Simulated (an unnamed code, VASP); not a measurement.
# How long does r²SCAN take for SrHfTe3?

The system is a crystal of composition SrHfTe3. A relaxation of cell and atoms at the r²SCAN level (5 atoms, 6×6×6 k mesh) took 13 min in VASP, with 1 MPI rank on an Intel Xeon 6975P-C (Granite Rapids).

Starting cell: 5 atoms, space group Pm-3m, edges of 5.602 Å, angles of 90°, 35.15 Å³ per atom. Relaxation of cell and atoms, computed with the unnamed code. Further output: fields on a grid. Settings: plane waves to 420 eV with PAW; a 6×6×6 k mesh; no spin polarisation; PBE. Result: relaxed volume 35.59 Å³/atom, no gap.

Starting cell: 5 atoms, space group Pm-3m, edges of 4.672 Å, angles of 90°, 20.40 Å³ per atom. Relaxation of cell and atoms, computed with VASP 6.6.1. Settings: plane waves to 600 eV with PAW (Hf_pv, Sr_sv, Te); a 6×6×6 k mesh; no spin polarisation. r²SCAN took 13 min with 1 MPI rank on an Intel Xeon 6975P-C (Granite Rapids). Result: relaxed volume 35.14 Å³/atom, no gap.

The time of r²SCAN includes a first step with PBE, which took 24 s.

Each step of the r²SCAN run was launched with `mpirun -np 1 vasp_std > vasp.out`.

Each time is the wall time of a single run on a shared host, where other jobs can slow it. Results belong to these settings; their convergence is not shown here.
